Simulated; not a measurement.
# ZnBGePH3 at 3 levels of theory: results, times and hardware

ZnBGePH3 has 7 atoms, and is taken here with a charge of +1 and with spin multiplicity 1. A run at the CCSD(T)/def2-SVP level (110 basis functions) finished in 16 s, on 2 threads of an Intel Xeon at 2.7 GHz. Every run below took under a minute.

Neighbour distances include: Zn–Ge 2.56 Å, Ge–P 2.32 Å, Zn–B 2.23 Å, B–P 1.92 Å. Single points, computed with an electronic-structure code. Hardware for each run: 2 threads of an Intel Xeon at 2.7 GHz.

| Method | Basis | Energy (hartree) | Correlation energy (hartree) | Wall time | Notes |
| --- | --- | --- | --- | --- | --- |
| MP2 | def2-TZVPP (227 functions) | −4221.39642 | −1.31233 | 9.9 s | 20 frozen orbitals |
| CCSD(T) | def2-SVP (110 functions) | −4220.24653 | −0.81758 | 16 s | 20 frozen orbitals |

No ratio is drawn from the two times, since the runs differ in settings.

Another geometry was used too. Neighbour distances include: Zn–Ge 2.58 Å, Ge–P 2.27 Å, Zn–B 2.50 Å, B–P 1.90 Å. Single point, computed with an electronic-structure code. Settings: def2-SVP (110 functions); no search from other starts. r²SCAN-D4 took 1.9 s on 2 threads of an Intel Xeon at 2.7 GHz. Result: energy −4223.41484 hartree.

The CCSD(T)/def2-SVP run was launched with `dft run input.yaml --threads 2 --pin off --max-ram 4350MiB --events-out events.jsonl --progress --plain --runs-dir runs`.

Each time is the wall time of a single run on a shared host, where other jobs can slow it. The times of the program are those of a development build of December 2026. Unless noted, its times include a search for a lower state from other starts. The results hold for the settings shown, and need not be converged.
